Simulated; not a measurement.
# B2SiHOF at 3 levels of theory: results, times and hardware

B2SiHOF has 6 atoms, and is taken here as neutral and with spin multiplicity 1. A run at the MP2/def2-TZVPP level (180 basis functions) took 4.2 s, on 1 thread of an Intel Xeon 6975P-C (Granite Rapids). Every run below took under ten seconds.

Neighbour distances include: B–Si 1.87 to 2.03 Å, B–F 1.30 Å, B–O 1.22 Å, B–B 2.00 Å. Single points, run with an electronic-structure code. Each one ran with 1 thread of an Intel Xeon 6975P-C (Granite Rapids).

| Method | Basis | Energy (hartree) | Correlation energy (hartree) | HOMO–LUMO gap (eV) | Dipole (D) | Wall time | Notes |
| --- | --- | --- | --- | --- | --- | --- | --- |
| PBE0 | def2-TZVPD (206 functions) | −514.63041 | – | 5.69 | 3.72 | 5.7 s | also forces |
| MP2 | def2-TZVPP (180 functions) | −514.08642 | −0.78950 | – | – | 4.2 s | 9 frozen orbitals |
| CCSD(T) | def2-SVP (79 functions) | −513.59782 | −0.67589 | – | – | 3.0 s | 9 frozen orbitals |

No ratio to PBE0/def2-TZVPD is drawn for MP2/def2-TZVPP or CCSD(T)/def2-SVP, since the runs differ in settings.

The MP2/def2-TZVPP run was launched with `dft run input.yaml --threads 1 --pin off --max-ram 2610MiB --events-out events.jsonl --progress --plain --runs-dir runs`.

Each time is the wall time of a single run on a host shared with other jobs, which makes it rough. The times of the program are those of a development build of December 2026. Unless noted, its times include a search for a lower state from other starts. Results belong to these settings; their convergence is not shown here.
